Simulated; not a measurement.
# The cost of calculations on Na2TlBi

The system is a crystal of composition Na2TlBi. A relaxation of cell and atoms at the r²SCAN level (4 atoms, 8×8×8 k mesh) finished in 31 s, on 1 thread of an Arm Neoverse V2.

Starting cell: 4 atoms, space group Fm-3m, edges of 5.397 Å, angles of 60°, 27.79 Å³ per atom. Relaxations of cell and atoms, computed with an electronic-structure code. Settings: an 8×8×8 k mesh; no spin polarisation.
- PBE (plane waves to 420 eV with PAW): 21 s on 1 thread of an Arm Neoverse V1; relaxed volume 28.92 Å³/atom, gap 0.06 eV
- r²SCAN (plane waves to 500 eV with PAW): 31 s on 1 thread of an Arm Neoverse V2; relaxed volume 27.91 Å³/atom, gap 0.39 eV

No ratio is drawn from the two times, since the runs differ in hardware and settings.

The r²SCAN run was launched with `dft run input.yaml --threads 1 --pin off --max-ram 2560MiB --backend cpu --events-out ev --progress --plain --runs-dir out`.

Times are wall-clock times, each measured once on a host shared with other jobs, which makes it rough. The times of the program are those of a development build of December 2026. Gaps are read on the k mesh, which can miss the band edges. Results belong to these settings; their convergence is not shown here.
